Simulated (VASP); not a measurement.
# The cost of calculations on UI3

The system is a crystal of composition UI3. A run at the r²SCAN+U level (8 atoms, 5×5×2 k mesh) took 45 min in VASP, with 4 MPI ranks on an Intel Xeon Platinum 8375C (Ice Lake).

Cell: 8 atoms, space group Cmcm, edges of 7.339, 7.339 and 10.013 Å, angles of 90°, 90° and 145.7°, 38.04 Å³ per atom. Single points with forces and stress, run with VASP 6.6.1. Settings: a 5×5×2 k mesh.

| Method | Basis | Gap (eV) | Pressure (GPa) | Largest force (eV/Å) | Net moment (μB) | Wall time | Hardware | Notes |
| --- | --- | --- | --- | --- | --- | --- | --- | --- |
| PBE+U | PAW (I, U), 500 eV | none | 0.2 | 0.127 | – | 9.8 min | 1 MPI rank, AMD EPYC 7R43 (Zen 3) | U = 3.5 eV on U; no spin polarisation |
| r²SCAN+U | PAW (I, U), 800 eV | – | 1.3 | 0.378 | 8.00 | 45 min | 4 MPI ranks, Intel Xeon Platinum 8375C (Ice Lake) | U = 2.4 eV on U; spin-polarised; total moment held; also populations |
| r²SCAN+U | PAW (I, U), 800 eV | – | 1.1 | 0.080 | 2.00 | 21 min | 1 × NVIDIA H100 + 1 MPI rank, AMD EPYC 7R13 (Zen 3) | U = 2.4 eV on U; spin-polarised; total moment held; also populations and fields on a grid |

No ratio to PBE+U is drawn for r²SCAN+U (CPU) or r²SCAN+U (GPU), since the runs differ in hardware and settings. The times of r²SCAN+U (CPU) and r²SCAN+U (GPU) include a first step with PBE, which took 17 min and 10 min. A busy host probably lengthened the run of r²SCAN+U (GPU).

Each step of the r²SCAN+U (CPU) run was launched with `mpirun -np 4 vasp_std > vasp.out`.

Each time is the wall time of a single run on a host shared with other jobs, which makes it rough. Other jobs may have used the GPU too. Some runs may not have reached the lowest state. Results belong to these settings; their convergence is not shown here.
